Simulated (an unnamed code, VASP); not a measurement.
# How long does r²SCAN take for LaRuO3?

The system is a crystal of composition LaRuO3. A relaxation of cell and atoms at the r²SCAN level (5 atoms, 6×6×6 k mesh) finished in 57 s in the unnamed code, on 2 threads of an Intel Xeon Platinum 8375C (Ice Lake), building on an earlier run.

Starting cell: 5 atoms, space group Pm-3m, edges of 4.083 Å, angles of 90°, 13.62 Å³ per atom. Relaxation of cell and atoms, computed with the unnamed code. Further output: DOS, Bader charges, populations and fields on a grid. Settings: plane waves to 500 eV with PAW; a 6×6×6 k mesh; spin-polarised; started from an earlier run. r²SCAN took 57 s on 2 threads of an Intel Xeon Platinum 8375C (Ice Lake). Result: relaxed volume 12.42 Å³/atom, no gap, net moment 0.92 μB.

Another cell: 5 atoms, space group Pm-3m, edges of 3.974 Å, angles of 90°, 12.56 Å³ per atom. Single point with populations and fields on a grid, run with VASP 6.6.1. Settings: plane waves to 600 eV with PAW (La, O, Ru_pv); a 10×10×10 k mesh; spin-polarised; PBE. Result: no gap, pressure −0.1 GPa.

The r²SCAN run was launched with `dft run input.yaml --threads 2 --pin off --max-ram 4096MiB --backend cpu --events-out ev --progress --plain --runs-dir out`.

Each time is the wall time of a single run on a host shared with other jobs, which makes it rough. The unnamed code was a development build of December 2026, and later builds may differ in speed. Results belong to these settings; their convergence is not shown here.
